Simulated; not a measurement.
# IrAs3: results and run times by method

The system is a crystal of composition IrAs3. A run at the HSE06 level (16 atoms, 4×4×4 k mesh) needed 5.0 min, on one NVIDIA H100 GPU and 2 threads of an AMD EPYC 7R13 (Zen 3).

Cell: 16 atoms, space group Im-3, edges of 7.374 Å, angles of 109.5°, 19.29 Å³ per atom. Single points with forces, stress and bands on a path, computed with an electronic-structure code. Settings: a 4×4×4 k mesh; no spin polarisation. Each one ran with one NVIDIA H100 GPU and 2 threads of an AMD EPYC 7R13 (Zen 3).

| Method | Basis | Gap (eV) | Pressure (GPa) | Largest force (eV/Å) | Wall time | Notes |
| --- | --- | --- | --- | --- | --- | --- |
| PBE | PAW, 420 eV | 0.15 | 3.3 | 0.090 | 13 s | also fields on a grid |
| r²SCAN | PAW, 500 eV | 0.39 | 0.0 | 0.001 | 19 s |  |
| HSE06 | PAW, 420 eV | 0.76 | −2.0 | 0.101 | 5.0 min |  |

No ratio to PBE is drawn for r²SCAN or HSE06, since the runs differ in settings. The gap is 0.61 eV wider with HSE06 than with PBE.

Starting cell: 16 atoms, space group Im-3, edges of 7.333 Å, angles of 109.5°, 18.97 Å³ per atom. Relaxations of cell and atoms, run with an electronic-structure code. Further output: fields on a grid. Settings: a 6×6×6 k mesh; no spin polarisation.

| Method | Basis | Relaxed volume (Å³/atom) | Gap (eV) | Wall time | Hardware |
| --- | --- | --- | --- | --- | --- |
| PBE | PAW, 420 eV | 19.76 | 0.04 | 1.7 min | 4 threads, Arm Neoverse V2 |
| r²SCAN | PAW, 500 eV | 19.29 | 0.39 | 2.9 min | 8 threads, Intel Xeon at 2.5 GHz (Skylake/Cascade Lake) |

No ratio is drawn from the two times, since the runs differ in hardware and settings.

The r²SCAN (relaxation) run was launched with `dft run input.yaml --threads 8 --pin off --max-ram 22528MiB --backend cpu --events-out ev --progress --plain --runs-dir out`.

Times are wall-clock times, each measured once on a host shared with other jobs, which makes it rough. Other jobs may have used the GPU too. The times of the program are those of a development build of December 2026. Gaps are read on the k mesh, which can miss the band edges. The results hold for the settings shown, and need not be converged.
